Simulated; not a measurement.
# What r²SCAN50 and PBE0 cost for BSiNH4O

BSiNH4O has 8 atoms, and is taken here with a charge of +1 and with spin multiplicity 2. A run at the PBE0-D3(BJ)/def2-TZVP level (154 basis functions) needed 5.5 s, on 2 threads of an AMD EPYC 7B13 (Zen 3). Every run below took under a minute.

Neighbour distances include: Si–O 1.64 Å, Si–N 1.74 Å, B–Si 1.91 Å, B–N 1.39 Å. Single points with forces, run with an electronic-structure code. Each run used 2 threads of an AMD EPYC 7B13 (Zen 3).
- PBE0-D3(BJ) (def2-TZVP, 154 functions; restricted open-shell): 5.5 s; energy −446.20940 hartree
- r²SCAN50-D3(BJ)-ATM (def2-mTZVP, 96 functions; unrestricted): 20 s; energy −446.32143 hartree

No ratio is drawn from the two times, since the runs differ in settings.

The PBE0-D3(BJ)/def2-TZVP run was launched with `dft run in.yaml --threads 2 --pin off --events-out ev --progress --plain --max-ram 4352MiB`.

Each time is the wall time of a single run on a shared host, where other jobs can slow it. The program was a development build of December 2026, and later builds may differ in speed. Unless noted, its times include a search for a lower state from other starts. Results belong to these settings; their convergence is not shown here.
